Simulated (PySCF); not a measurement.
# C5H8B2O at 2 levels of theory: results, times and hardware

C5H8B2O (SMILES BCBc1ccco1) has 16 atoms, and is taken here as neutral and with spin multiplicity 1. An NMR calculation at the PBE0/pcSseg-1 level (176 basis functions) finished in 23 s in PySCF, on 1 thread of an Arm Neoverse V2. Every run below took under a minute.

Neighbour distances include: C–O 1.33 to 1.37 Å, C–C 1.37 to 1.42 Å, B–C 1.52 to 1.57 Å, C–H 1.09 to 1.10 Å. NMR calculations, computed with PySCF 2.14.0 (with in-house routines). Settings: pcSseg-1 (176 functions); density fitting. Each run used 1 thread of an Arm Neoverse V2.
- CAM-B3LYP: 28 s; mean C shielding 52.1 ppm, mean H shielding 24.89 ppm, HOMO–LUMO gap 7.28 eV
- PBE0 (also field gradients): 23 s; mean C shielding 56.4 ppm, mean H shielding 24.76 ppm, HOMO–LUMO gap 5.02 eV

No cost ratio is given, since the runs differ in settings.

Times are wall-clock times, each measured once on a host shared with other jobs, which makes it rough. Results belong to these settings; their convergence is not shown here.
